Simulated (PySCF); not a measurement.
Timings for CH7FP2Si: PBE, B3LYP and more

CH7FP2Si (SMILES FC[SiH](P)P) has 12 atoms, and is taken here as neutral and with spin multiplicity 1. An NMR calculation at the B3LYP/pcSseg-2 level (299 basis functions) needed 43 s in PySCF, on 1 thread of an Arm Neoverse V1. Every run below took under a minute.

Neighbour distances include: Si–P 2.26 to 2.27 Å, Si–C 1.91 Å, C–F 1.38 Å, P–H 1.43 Å. NMR calculations, run with PySCF 2.14.0 (with in-house routines). Settings: pcSseg-2 (299 functions); density fitting. Hardware for each run: 1 thread of an Arm Neoverse V1.

Method   Mean C shielding (ppm)  Mean H shielding (ppm)  HOMO–LUMO gap (eV)  Wall time
BLYP     88.5                    28.34                   5.28                53 s
PBE      93.7                    28.08                   5.33                53 s
B3LYP    95.8                    28.42                   6.77                43 s
PBE0     102.4                   28.23                   7.22                39 s
ωB97X-D  103.5                   28.39                   10.68               55 s

At the same numerical settings on the same kind of machine, PBE0 took about 0.73 times as long as PBE. A ratio under one can come from fewer iterations or a quieter host.

Times are wall-clock times, each measured once on a shared host, where other jobs can slow it. The results hold for the settings shown, and need not be converged.
